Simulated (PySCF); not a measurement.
# The cost of calculations on YPH3

YPH3 has 5 atoms, and is taken here with a charge of +3 and with spin multiplicity 1. A run at the B3LYP level (64 basis functions) needed 1.4 s in PySCF, on 2 threads of an Arm Neoverse V1, building on an earlier run.

Neighbour distances: Y–P 2.86 Å, P–H 1.43 Å. Single points with forces, computed with PySCF 2.14.0. Settings: Y def2-SVP with ECP28, P def2-SVP, H def2-SVP (64 functions); density fitting; started from an earlier run. Hardware for each run: 2 threads of an Arm Neoverse V1.
- BLYP: 1.5 s; energy −379.96499 hartree, HOMO–LUMO gap 2.23 eV
- B3LYP: 1.4 s; energy −380.03599 hartree, HOMO–LUMO gap 3.88 eV

No ratio is drawn from the two times, because of a start from an earlier run.

The B3LYP run was launched with `OMP_NUM_THREADS=2 python run.py`.

Times are wall-clock times, each measured once on a host shared with other jobs, which makes it rough. Results belong to these settings; their convergence is not shown here.
